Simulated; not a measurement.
# C3H4OS: results and run times by method

C3H4OS (SMILES C#CC(O)S) has 9 atoms, and is taken here as neutral and with spin multiplicity 3, which need not be its ground state. A run at the RPA@HF/def2-SVP level (94 basis functions) needed 14 s, on 2 threads of an Arm Neoverse V1. Every run below took under a minute.

Neighbour distances include: C–S 1.76 Å, C–O 1.34 Å, C–C 1.15 to 1.40 Å, S–H 1.29 Å. The geometry need not be a minimum. Single point, run with an electronic-structure code. Settings: def2-SVP (94 functions); unrestricted. RPA@HF (9 frozen orbitals) took 14 s on 2 threads of an Arm Neoverse V1. Result: energy −588.49166 hartree, correlation energy −0.75065 hartree.

Another geometry was used too. Neighbour distances include: C–S 1.89 Å, C–O 1.34 Å, C–C 1.09 to 1.41 Å, S–H 1.52 Å. The geometry need not be a minimum. Single point, run with an electronic-structure code. Settings: 6-31G* (82 functions); unrestricted. ωB97X-V took 22 s on 2 threads of an Arm Neoverse V1. Result: energy −589.63120 hartree.

The RPA@HF/def2-SVP run was launched with `dft run in.yaml --threads 2 --pin off --events-out ev --progress --plain --max-ram 4352MiB`.

Times are wall-clock times, each measured once on a shared host, where other jobs can slow it. The program was a development build of December 2026, and later builds may differ in speed. Unless noted, its times include a search for a lower state from other starts. The results hold for the settings shown, and need not be converged.
